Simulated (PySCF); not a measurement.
# The cost of calculations on NdI2

NdI2 has 3 atoms, and is taken here as neutral and with spin multiplicity 1. A run at the CAM-B3LYP level (83 basis functions) took 7.9 s in PySCF, on 2 threads of an Intel Xeon Platinum 8259CL (Cascade Lake), building on an earlier run. Every run below took under ten seconds.

Neighbour distances: Nd–I 3.05 Å. Single points with forces, run with PySCF 2.14.0. Settings: Nd lcecp-0-SVP with ECP50, I def2-SVP with ECP28 (83 functions); density fitting; 4 f electrons in the core, outside the multiplicity; started from an earlier run. Hardware for each run: 2 threads of an Intel Xeon Platinum 8259CL (Cascade Lake).

| Method | Energy (hartree) | HOMO–LUMO gap (eV) | Dipole (D) | Wall time |
| --- | --- | --- | --- | --- |
| r²SCAN | −623.59016 | 3.72 | 5.16 | 7.6 s |
| CAM-B3LYP | −623.31793 | 6.33 | 5.24 | 7.9 s |

No ratio is drawn from the two times, because of a start from an earlier run.

The CAM-B3LYP run was launched with `OMP_NUM_THREADS=2 python run.py`.

Times are wall-clock times, each measured once on a shared host, where other jobs can slow it. Results belong to these settings; their convergence is not shown here.
